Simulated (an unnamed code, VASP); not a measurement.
What r²SCAN cost for RuPb

The system is a crystal of composition RuPb. A run at the r²SCAN level (2 atoms, 9×9×9 k mesh) needed 97 s in VASP, with 1 MPI rank on an AMD EPYC 7R13 (Zen 3).

Starting cell: 2 atoms, space group Pm-3m, edges of 3.006 Å, angles of 90°, 13.59 Å³ per atom. Relaxation of cell and atoms, computed with the unnamed code. Settings: plane waves to 420 eV with PAW; a 6×6×6 k mesh; no spin polarisation; PBEsol. Result: relaxed volume 17.82 Å³/atom, no gap.

Another cell: 2 atoms, space group Pm-3m, edges of 3.649 Å, angles of 90°, 24.30 Å³ per atom. Single point, computed with VASP 6.6.1. Settings: plane waves to 550 eV with PAW (Pb_d, Ru_pv); a 9×9×9 k mesh; no spin polarisation. r²SCAN took 97 s with 1 MPI rank on an AMD EPYC 7R13 (Zen 3). Result: no gap, pressure −20.3 GPa.

The time of r²SCAN includes a first step with PBE, which took 24 s. A busy host probably lengthened the run of r²SCAN.

Each step of the r²SCAN run was launched with:
    mpirun -np 1 vasp_std > vasp.out

Times are wall-clock times, each measured once on a shared host, where other jobs can slow it. The results hold for the settings shown, and need not be converged.
